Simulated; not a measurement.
# What PBE and HSE06 cost for LaAl2Ge2

The system is a crystal of composition LaAl2Ge2. A relaxation at fixed volume at the HSE06 level (5 atoms, 6×6×4 k mesh) needed 3.5 min, on 4 threads of an Arm Neoverse V1.

Starting cell: 5 atoms, space group P-3m1, edges of 4.297, 4.297 and 7.013 Å, angles of 90°, 90° and 120°, 22.43 Å³ per atom. Relaxations of cell and atoms, computed with an electronic-structure code. Settings: a 9×9×5 k mesh; no spin polarisation. Each run used 2 threads of an Arm Neoverse V2.
- LDA (plane waves to 420 eV with PAW (an earlier set)): 42 s; relaxed volume 21.45 Å³/atom, no gap
- PBE (plane waves to 420 eV with PAW (an earlier set)): 28 s; relaxed volume 22.81 Å³/atom, no gap
- r²SCAN (plane waves to 500 eV with PAW (an earlier set)): 49 s; relaxed volume 22.48 Å³/atom, no gap

No ratio to PBE is drawn for r²SCAN, since the runs differ in settings.

Starting cell: 5 atoms, space group P-3m1, edges of 4.336, 4.336 and 7.049 Å, angles of 90°, 90° and 120°, 22.95 Å³ per atom. Relaxation at fixed volume, run with an electronic-structure code. Settings: plane waves to 420 eV with PAW; a 6×6×4 k mesh; no spin polarisation. HSE06 took 3.5 min on 4 threads of an Arm Neoverse V1. Result: no gap.

The HSE06 run was launched with `dft run input.yaml --threads 4 --pin off --max-ram 8192MiB --backend cpu --events-out ev --progress --plain --runs-dir out`.

Times are wall-clock times, each measured once on a shared host, where other jobs can slow it. The times of the program are those of a development build of December 2026. The results hold for the settings shown, and need not be converged.
